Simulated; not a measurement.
# The cost of calculations on Na5Li3F8

The system is a periodic cell of composition Na5Li3F8. A run at the HSE06 level (64 atoms, 1×1×1 shifted k mesh) took 15 s, on one NVIDIA GB300 GPU and 8 threads of an Arm Neoverse V2.

Cell: 64 atoms, space group P1, edges of 8.898 Å, angles of 90°, 11.01 Å³ per atom. Single point with forces, populations and analysis of states, run with an electronic-structure code. Settings: plane waves to 420 eV with PAW; a 1×1×1 shifted k mesh; no spin polarisation; symmetry off. HSE06 took 15 s on one NVIDIA GB300 GPU and 8 threads of an Arm Neoverse V2. Result: gap 9.54 eV, largest force 0.054 eV/Å.

Starting cell: 64 atoms, space group P1, edges of 8.787 Å, angles of 90°, 10.60 Å³ per atom. Relaxation of the atoms and part of the cell, run with an electronic-structure code. Further output: populations. Settings: plane waves to 420 eV with PAW; a 1×1×1 shifted k mesh; no spin polarisation; symmetry off. PBEsol took 11 s on one NVIDIA GB300 GPU and 8 threads of an Arm Neoverse V2. Result: relaxed volume 11.01 Å³/atom, gap 7.21 eV.

The HSE06 run was launched with `dft run in.yaml --threads 8 --pin off --max-ram 118750MiB --runs-dir r --events-out ev --progress --plain --backend cuda --devices 0,`.

Times are wall-clock times, each measured once on a host shared with other jobs, which makes it rough. Other jobs may have used the GPU too. The program was a development build of December 2026, and later builds may differ in speed. Gaps are read on the k mesh, which can miss the band edges. The 1×1×1 mesh is coarse, and a denser one would cost more. Results belong to these settings; their convergence is not shown here.
